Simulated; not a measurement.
Timings for C3H11BSi: PBE, CCSD(T) and more

C3H11BSi (SMILES CCB(C)[SiH3]) has 16 atoms, and is taken here as neutral and with spin multiplicity 1. A run at the CCSD(T)/def2-TZVPP level (320 basis functions) needed 10 min, on 4 threads of an Intel Xeon Platinum 8259CL (Cascade Lake).

Neighbour distances include: B–Si 2.03 Å, C–C 1.54 Å, B–C 1.56 to 1.57 Å, Si–H 1.49 to 1.50 Å. Single points, computed with an electronic-structure code. Each run used 4 threads of an Intel Xeon Platinum 8259CL (Cascade Lake).

Method     Basis                       Energy (hartree)  Correlation energy (hartree)  HOMO–LUMO gap (eV)  Dipole (D)  Wall time  Notes
PBE-D4     def2-TZVPP (320 functions)  −434.96115        –                             4.01                1.46        4.0 s      also forces
r²SCAN-D4  def2-TZVPP (320 functions)  −435.20662        –                             4.54                1.45        6.0 s      also forces
PBE0-D4    def2-TZVPP (320 functions)  −435.02560        –                             6.16                –           4.4 s
ωB97M-V    def2-TZVPP (320 functions)  −435.20479        –                             10.26               1.42        16 s       also forces
ωB97X-V    def2-TZVPP (320 functions)  −435.24578        –                             10.68               –           12 s
B2PLYP     def2-TZVPP (320 functions)  −435.05573        –                             –                   –           9.0 s      9 frozen orbitals
MP2        def2-QZVPP (628 functions)  −434.50185        −0.81034                      –                   –           46 s       9 frozen orbitals
CCSD(T)    def2-TZVPP (320 functions)  −434.54071        −0.86498                      –                   –           10 min     9 frozen orbitals

At the same numerical settings on the same kind of machine, r²SCAN-D4/def2-TZVPP took about 1.5 times as long as PBE-D4/def2-TZVPP, and ωB97M-V/def2-TZVPP about 4.0 times. No ratio to PBE-D4/def2-TZVPP is drawn for the other higher levels, since the runs differ in settings.

The CCSD(T)/def2-TZVPP run was launched with:
    dft run in.yaml --threads 4 --pin off --events-out ev --progress --plain --max-ram 10444MiB

Times are wall-clock times, each measured once on a shared host, where other jobs can slow it. The times of the program are those of a development build of December 2026. Unless noted, its times include a search for a lower state from other starts. The results hold for the settings shown, and need not be converged.
